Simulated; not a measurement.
# The cost of calculations on BSi128C128

The system is a supercell of composition BSi128C128 with a charge of −1 per cell. A run at the HSE06 level (257 atoms, 1×1×1 shifted k mesh) finished in 3.0 min, on one NVIDIA GB200 GPU and 8 threads of an Arm Neoverse V2. Every run below took under five minutes.

Cell: 257 atoms, edges of 12.312, 10.663 and 20.152 Å, angles of 90°, 10.29 Å³ per atom. Single point with forces, populations and analysis of states, run with an electronic-structure code. Settings: plane waves to 420 eV with PAW; a 1×1×1 shifted k mesh; no spin polarisation; symmetry off. HSE06 took 3.0 min on one NVIDIA GB200 GPU and 8 threads of an Arm Neoverse V2. Result: gap 1.67 eV, largest force 0.237 eV/Å.

Starting cell: 257 atoms, edges of 12.312, 10.663 and 20.152 Å, angles of 90°, 10.29 Å³ per atom. Its atoms' positions may differ from those above. Relaxation of the atoms, run with an electronic-structure code. Further output: populations. Settings: plane waves to 420 eV with PAW; a 1×1×1 shifted k mesh; no spin polarisation; symmetry off. PBEsol took 27 s on one NVIDIA GB200 GPU and 8 threads of an Arm Neoverse V2. Result: gap 1.02 eV.

The HSE06 run was launched with `dft run in.yaml --threads 8 --pin off --max-ram 118750MiB --runs-dir r --events-out ev --progress --plain --backend cuda --devices 0, --max-vram 170GiB`.

Times are wall-clock times, each measured once on a host shared with other jobs, which makes it rough. Other jobs may have used the GPU too. The times of the program are those of a development build of December 2026. Gaps lie between the cell's highest filled and lowest empty level on the k mesh. Results belong to these settings; their convergence is not shown here.
